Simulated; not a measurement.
CH5BOSi at 6 levels of theory: results, times and hardware

CH5BOSi has 9 atoms, and is taken here as neutral and with spin multiplicity 1. A run at the CCSD(T)/def2-TZVPP level (205 basis functions) finished in 67 s, on 2 threads of an Arm Neoverse V2. Every run below took under five minutes.

Neighbour distances include: B–Si 2.04 Å, C–O 1.13 Å, B–C 1.49 Å, Si–H 1.49 Å. Single points, run with an electronic-structure code. Settings: def2-TZVPP (205 functions). Each run used 2 threads of an Arm Neoverse V2.

Method     Energy (hartree)  Correlation energy (hartree)  HOMO–LUMO gap (eV)  Wall time  Notes
PBE-D4     −430.41230        –                             –                   2.0 s
r²SCAN-D4  −430.62855        –                             –                   3.9 s
B3LYP-D4   −430.77230        –                             –                   2.5 s
PBE0-D4    −430.44481        –                             6.79                2.8 s
ωB97M-V    −430.64704        –                             –                   9.0 s
CCSD(T)    −429.99450        −0.68887                      –                   67 s       8 frozen orbitals

On like hardware and at like settings, r²SCAN-D4 took about 2.0 times as long as PBE-D4, ωB97M-V about 4.5 times and CCSD(T) about 33 times.

The CCSD(T) run was launched with:
    dft run in.yaml --threads 2 --pin off --events-out ev --progress --plain --max-ram 4352MiB

Times are wall-clock times, each measured once on a shared host, where other jobs can slow it. The program was a development build of December 2026, and later builds may differ in speed. Unless noted, its times include a search for a lower state from other starts. The results hold for the settings shown, and need not be converged.
